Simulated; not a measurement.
# The cost of calculations on CH4OSi

CH4OSi has 7 atoms, and is taken here as neutral and with spin multiplicity 1. A geometry optimisation at the PBE0-D4/def2-TZVP level (123 basis functions) took 43 s, on 2 threads of an Arm Neoverse V2. Every run below took under a minute.

Neighbour distances at the start include: Si–O 1.86 Å, C–O 1.45 Å, Si–H 1.56 Å, O–H 0.98 Å. Geometry optimisation, run with an electronic-structure code. Settings: def2-TZVP (123 functions). PBE0-D4 took 43 s on 2 threads of an Arm Neoverse V2. Result: energy −404.95666 hartree, dipole 2.76 D.

Neighbour distances at the start include: Si–O 1.63 Å, C–O 1.69 Å, Si–H 1.42 Å, O–H 0.97 Å. Geometry optimisation, run with an electronic-structure code. Settings: def2-SVP (66 functions). PBE-D4 took 21 s on 2 threads of an Arm Neoverse V2. Result: energy −404.60393 hartree, dipole 2.07 D.

The PBE0-D4/def2-TZVP run was launched with `dft run in.yaml --threads 2 --pin off --events-out ev --progress --plain --max-ram 4352MiB`.

Times are wall-clock times, each measured once on a host shared with other jobs, which makes it rough. The program was a development build of December 2026, and later builds may differ in speed. Unless noted, its times include a search for a lower state from other starts. The results hold for the settings shown, and need not be converged.
